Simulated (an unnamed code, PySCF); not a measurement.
# The cost of calculations on C5H7FNO

C5H7FNO (SMILES Cc1c(F)oc[n+]1C) has 15 atoms, and is taken here with a charge of +1 and with spin multiplicity 1. A run at the CCSD(T)/def2-SVP level (147 basis functions) took 41 s in the unnamed code, on 4 threads of an Arm Neoverse V1.

Neighbour distances include: C–F 1.30 Å, C–O 1.31 to 1.34 Å, C–N 1.32 to 1.44 Å, C–C 1.37 to 1.47 Å. TDDFT calculations with polarisability, run with PySCF 2.14.0 (with in-house routines). Settings: density fitting. Each run used 1 thread of an Arm Neoverse V2.
- HCTH407 (IGLO-II, 218 functions; 6 singlets and 2 triplets): lowest singlet excitation 5.11 eV, HOMO–LUMO gap 4.15 eV
- PBE0 (def2-SVPD, 222 functions; 6 singlets and 2 triplets): lowest singlet excitation 5.47 eV, HOMO–LUMO gap 6.18 eV

Another geometry was used too. Neighbour distances include: C–F 1.29 Å, C–O 1.32 to 1.36 Å, C–N 1.32 to 1.47 Å, C–C 1.36 to 1.49 Å. Single points, run with the unnamed code. Each run used 4 threads of an Arm Neoverse V1.
- MP2 (def2-TZVPP, 346 functions; 8 frozen orbitals): 9.6 s; energy −423.55216 hartree, correlation energy −1.47689 hartree
- CCSD(T) (def2-SVP, 147 functions; 8 frozen orbitals): 41 s; energy −422.86489 hartree, correlation energy −1.28099 hartree

No cost ratio is given, since the runs differ in settings.

Neighbour distances include: C–F 1.30 Å, C–O 1.31 to 1.34 Å, C–N 1.32 to 1.44 Å, C–C 1.37 to 1.47 Å. Single point, computed with the unnamed code. Settings: def2-SVP (147 functions); no search from other starts. r²SCAN-D4 took 2.1 s on 4 threads of an Arm Neoverse V1. Result: energy −423.75303 hartree.

The CCSD(T)/def2-SVP run was launched with `dft run input.yaml --threads 4 --pin off --max-ram 7830MiB --events-out events.jsonl --progress --plain --runs-dir runs`.

Each time is the wall time of a single run on a shared host, where other jobs can slow it. The unnamed code was a development build of December 2026, and later builds may differ in speed. Unless noted, its times include a search for a lower state from other starts. The results hold for the settings shown, and need not be converged.
